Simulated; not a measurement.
# C3NaO: results and run times by method

C3NaO (SMILES [C]#C[C+]1[O][Na-]1) has 5 atoms, and is taken here as neutral and with spin multiplicity 2. A run at the r²SCAN-D4/def2-SVP level (71 basis functions) needed 6.9 s, on 1 thread of an Arm Neoverse N1. Every run below took under ten seconds.

Neighbour distances: Na–O 2.00 Å, Na–C 2.39 Å, C–O 1.21 Å, C–C 1.27 to 1.30 Å. Single points, run with an electronic-structure code. Settings: unrestricted. Each run used 1 thread of an Arm Neoverse N1.
- r²SCAN-D4 (def2-SVP, 71 functions; no search from other starts): 6.9 s; energy −351.34572 hartree
- HF (STO-3G, 29 functions): 1.2 s; energy −345.72665 hartree

No cost ratio is given, since the runs differ in settings. ⟨S²⟩ of the unrestricted determinant reaches 0.91, against 0.75 for a pure spin state.

The r²SCAN-D4/def2-SVP run was launched with `dft run input.yaml --threads 1 --pin off --max-ram 2610MiB --events-out events.jsonl --progress --plain --runs-dir runs`.

Each time is the wall time of a single run on a shared host, where other jobs can slow it. The program was a development build of December 2026, and later builds may differ in speed. Unless noted, its times include a search for a lower state from other starts. The results hold for the settings shown, and need not be converged.
